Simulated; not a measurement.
# How long does HSE06 take for GaN?

The system is a periodic cell of composition GaN. A run at the HSE06 level (96 atoms, 1×1×1 k mesh) finished in 46 s, on one NVIDIA GB300 GPU and 8 threads of an Arm Neoverse V2. Every run below took under a minute.

Cell: 96 atoms, space group P1, edges of 9.548, 11.025 and 10.371 Å, angles of 90°, 11.37 Å³ per atom. Single points with forces, populations and analysis of states, computed with an electronic-structure code. Settings: plane waves to 420 eV with PAW; a 1×1×1 k mesh; no spin polarisation. Each run used one NVIDIA GB300 GPU and 8 threads of an Arm Neoverse V2.

| Method | Gap (eV) | Largest force (eV/Å) | Wall time | Notes |
| --- | --- | --- | --- | --- |
| PBEsol | 1.17 | 12.980 | 3.8 s | also stress |
| HSE06 | 2.44 | 13.446 | 46 s |  |

No cost ratio is given, since the runs differ in settings. From PBEsol to HSE06 the gap goes from 1.17 to 2.44 eV. The forces show that the atoms are well away from equilibrium.

The HSE06 run was launched with `dft run in.yaml --threads 8 --pin off --max-ram 76000MiB --runs-dir r --events-out ev --progress --plain --backend cuda --devices 0,`.

Times are wall-clock times, each measured once on a host shared with other jobs, which makes it rough. Other jobs may have used the GPU too. The times of the program are those of a development build of December 2026. Gaps are read on the k mesh, which can miss the band edges. The results hold for the settings shown, and need not be converged.
